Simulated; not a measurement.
# How long does MP2 take for Ti2Si4?

Ti2Si4 has 6 atoms, and is taken here as neutral and with spin multiplicity 3, which need not be its ground state. A run at the MP2/def2-TZVP level (238 basis functions) took 42 s, on 4 threads of an Intel Xeon Platinum 8259CL (Cascade Lake), building on an earlier run.

Neighbour distances: Ti–Ti 3.55 Å, Ti–Si 2.50 Å, Si–Si 2.48 Å. Single points, computed with an electronic-structure code. Settings: unrestricted; no search from other starts. Hardware for each run: 4 threads of an Intel Xeon Platinum 8259CL (Cascade Lake).

| Method | Basis | Energy (hartree) | Correlation energy (hartree) | Wall time | Notes |
| --- | --- | --- | --- | --- | --- |
| PBE-D4 | def2-TZVP (238 functions) | −2855.89475 | – | 12 s | started from an earlier run |
| r²SCAN-D4 | def2-TZVP (238 functions) | −2856.71089 | – | 49 s | started from an earlier run |
| HF | STO-3G (72 functions) | −2821.77115 | – | 4.4 s |  |
| B3LYP-D4 | def2-TZVP (238 functions) | −2856.94251 | – | 95 s | started from an earlier run |
| PBE0-D4 | def2-TZVP (238 functions) | −2855.97903 | – | 3.7 min | started from an earlier run |
| PBE-QIDH | def2-TZVP (238 functions) | −2855.31430 | – | 44 s | 30 frozen orbitals; started from an earlier run |
| MP2 | def2-TZVP (238 functions) | −2853.50590 | −1.06201 | 42 s | 30 frozen orbitals; started from an earlier run |

No ratio to PBE-D4/def2-TZVP is drawn for the higher levels, because of a start from an earlier run. ⟨S²⟩ of the unrestricted determinant reaches 3.91, against 2.00 for a pure spin state.

The MP2/def2-TZVP run was launched with `dft run in.yaml --threads 4 --pin off --events-out ev --progress --plain --max-ram 4787MiB`.

Each time is the wall time of a single run on a shared host, where other jobs can slow it. The program was a development build of December 2026, and later builds may differ in speed. Results belong to these settings; their convergence is not shown here.
